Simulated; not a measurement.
# Timings for CH4ClGaO2: PBE, CCSD(T) and more

CH4ClGaO2 (SMILES C[O][Ga]([OH])[Cl]) has 9 atoms, and is taken here as neutral and with spin multiplicity 1. A run at the CCSD(T)/def2-TZVPP level (239 basis functions) needed 4.1 min, on 4 threads of an Arm Neoverse V1. Every run below took under five minutes.

Neighbour distances include: Ga–Cl 2.12 Å, Ga–O 1.77 Å, C–O 1.41 Å, O–H 0.96 Å. Single points, run with an electronic-structure code. Each run used 4 threads of an Arm Neoverse V1.

| Method | Basis | Energy (hartree) | Correlation energy (hartree) | HOMO–LUMO gap (eV) | Dipole (D) | Wall time | Notes |
| --- | --- | --- | --- | --- | --- | --- | --- |
| LDA | def2-TZVPP (239 functions) | −2570.25288 | – | 4.51 | – | 2.1 s |  |
| BLYP-D4 | def2-TZVPP (239 functions) | −2576.25367 | – | 4.57 | – | 3.1 s |  |
| B97M-V | def2-TZVPP (239 functions) | −2575.68105 | – | 5.22 | – | 14 s |  |
| r²SCAN-D4 | def2-TZVPP (239 functions) | −2576.08260 | – | 5.30 | 1.88 | 7.0 s | also forces |
| HSE06-D4 | def2-TZVPP (239 functions) | −2575.59146 | – | 6.40 | – | 5.5 s |  |
| PBE0-D4 | def2-TZVPP (239 functions) | −2575.60877 | – | 7.18 | – | 6.0 s |  |
| r²SCAN0-D4 | def2-TZVPP (239 functions) | −2576.02528 | – | 7.62 | – | 8.5 s |  |
| PBE-QIDH | def2-TZVPP (239 functions) | −2575.16291 | – | – | – | 8.5 s | 17 frozen orbitals |
| MP2 | def2-QZVPP (450 functions) | −2574.32081 | −1.37873 | – | – | 27 s | 17 frozen orbitals |
| RPA@PBE | def2-TZVPP (239 functions) | −2574.45392 | −1.65535 | – | – | 8.0 s | 17 frozen orbitals |
| CCSD(T) | def2-TZVPP (239 functions) | −2574.00669 | −1.12713 | – | – | 4.1 min | 17 frozen orbitals |

On like hardware and at like settings, PBE-QIDH/def2-TZVPP took about 4.0 times as long as LDA/def2-TZVPP, RPA@PBE/def2-TZVPP about 3.8 times and CCSD(T)/def2-TZVPP about 120 times. No ratio to LDA/def2-TZVPP is drawn for r²SCAN-D4/def2-TZVPP or MP2/def2-QZVPP, since the runs differ in settings.

Neighbour distances include: Ga–Cl 2.12 Å, Ga–O 1.77 Å, C–O 1.41 Å, O–H 0.96 Å. Single points, run with an electronic-structure code.

| Method | Basis | Energy (hartree) | Correlation energy (hartree) | HOMO–LUMO gap (eV) | Dipole (D) | Wall time | Hardware | Notes |
| --- | --- | --- | --- | --- | --- | --- | --- | --- |
| PBE-D4 | def2-TZVPP (239 functions) | −2575.52988 | – | 4.63 | 1.82 | 3.3 s | 2 threads, AMD EPYC 7R13 (Zen 3) | also forces |
| MP2 | def2-QZVPP (450 functions) | −2574.32125 | −1.37908 | – | – | 7.5 s | 1 × NVIDIA H100 + 2 threads, AMD EPYC 7R13 (Zen 3) | 17 frozen orbitals |
| CCSD(T) | def2-TZVPP (239 functions) | −2574.00707 | −1.12742 | – | – | 7.5 s | 1 × NVIDIA H100 + 2 threads, AMD EPYC 7R13 (Zen 3) | 17 frozen orbitals |

No ratio to PBE-D4/def2-TZVPP is drawn for MP2/def2-QZVPP or CCSD(T)/def2-TZVPP, since the runs differ in hardware and settings.

Neighbour distances at the start include: Ga–Cl 2.08 Å, Ga–O 1.74 to 1.77 Å, C–O 1.42 Å, O–H 0.96 Å. Geometry optimisation, run with an electronic-structure code. Settings: def2-TZVP (202 functions). PBE0-D4 took 17 s on one NVIDIA H100 GPU and 2 threads of an AMD EPYC 7R13 (Zen 3). Result: energy −2575.60650 hartree, dipole 1.88 D.

The CCSD(T)/def2-TZVPP (CPU) run was launched with `dft run in.yaml --threads 4 --pin off --events-out ev --progress --plain --max-ram 10444MiB`.

Each time is the wall time of a single run on a shared host, where other jobs can slow it. Other jobs may have used the GPU too. The times of the program are those of a development build of December 2026. Unless noted, its times include a search for a lower state from other starts. Results belong to these settings; their convergence is not shown here.
